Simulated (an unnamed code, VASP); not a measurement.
# What PBE and HSE06 cost for PtTeSe

The system is a slab of composition PtTeSe. A run at the HSE06 level (3 atoms, 6×6×1 k mesh) took 1.9 min in the unnamed code, on 4 threads of an Arm Neoverse V2.

Cell: 3 atoms, edges of 3.850, 3.850 and 30.294 Å, angles of 90°, 90° and 120°. Single points with forces and stress, run with the unnamed code. Settings: no spin polarisation.

| Method | Basis | k mesh | Gap (eV) | Largest force (eV/Å) | Wall time | Hardware | Notes |
| --- | --- | --- | --- | --- | --- | --- | --- |
| PBE | PAW, 420 eV | 12×12×1 | 1.01 | 0.227 | 7.2 s | 4 threads, Arm Neoverse V2 | also bands on a path |
| PBEsol | PAW, 420 eV | 6×6×1 | 1.00 | 0.345 | 2.5 s | 4 threads, Arm Neoverse V2 |  |
| r²SCAN | PAW, 500 eV | 12×12×1 | 1.17 | 0.004 | 17 s | 4 threads, Arm Neoverse V2 | also bands on a path |
| HSE06 | PAW, 420 eV | 6×6×1 | 1.51 | 0.301 | 1.9 min | 4 threads, Arm Neoverse V2 |  |
| PBE0 | PAW, 420 eV | 6×6×1 | 2.17 | 0.291 | 37 s | 1 × NVIDIA H100 + 2 threads, AMD EPYC 7R13 (Zen 3) | also bands on a path |

With matching settings and hardware, HSE06 took about 48 times as long as PBEsol. No ratio to PBEsol is drawn for r²SCAN or PBE0, since the runs differ in hardware or settings. From PBEsol to HSE06 the gap goes from 1.00 to 1.51 eV.

The cell is the same as above. Single points with forces and stress, run with VASP 6.6.1. Settings: a 6×6×1 k mesh; no spin polarisation.

| Method | Basis | Gap (eV) | Largest force (eV/Å) | Hardware | Notes |
| --- | --- | --- | --- | --- | --- |
| PBE | PAW (Pt, Se, Te), 400 eV | 1.01 | 0.185 | 1 MPI rank, Intel Xeon | also fields on a grid |
| r²SCAN | PAW (Pt, Se, Te), 440 eV | 1.17 | 0.020 | 1 MPI rank, Intel Xeon |  |
| HSE06 | PAW (Pt, Se, Te), 400 eV | 1.50 | 0.326 | 1 MPI rank, AMD EPYC (Zen 5) |  |

The gap is 0.49 eV wider with HSE06 than with PBE.

The starting cell is the same as above. Relaxation of the atoms and part of the cell, computed with the unnamed code. Further output: fields on a grid. Settings: plane waves to 420 eV with PAW; a 6×6×1 k mesh; no spin polarisation. HSE06 took 2.0 min on one NVIDIA H100 GPU and 2 threads of an AMD EPYC 7R13 (Zen 3). Result: gap 1.54 eV.

Another structure of this composition, at the start: 3 atoms, edges of 3.897, 3.897 and 30.294 Å, angles of 90°, 90° and 120°. Relaxations of the atoms and part of the cell, run with the unnamed code. Settings: a 12×12×1 k mesh; no spin polarisation. Hardware for each run: one NVIDIA H100 GPU and 2 threads of an AMD EPYC 7R13 (Zen 3).

| Method | Basis | Gap (eV) | Wall time |
| --- | --- | --- | --- |
| LDA | PAW, 420 eV | 0.99 | 7.3 s |
| r²SCAN | PAW, 500 eV | 1.17 | 13 s |

No ratio is drawn from the two times, since the runs differ in settings.

The HSE06 (unnamed code, single point) run was launched with `dft run input.yaml --threads 4 --pin off --max-ram 4608MiB --backend cpu --events-out ev --progress --plain --runs-dir out`.

Each time is the wall time of a single run on a host shared with other jobs, which makes it rough. Other jobs may have used the GPU too. The times of the unnamed code are those of a development build of December 2026. Gaps lie between the cell's highest filled and lowest empty level on the k mesh. Results belong to these settings; their convergence is not shown here.
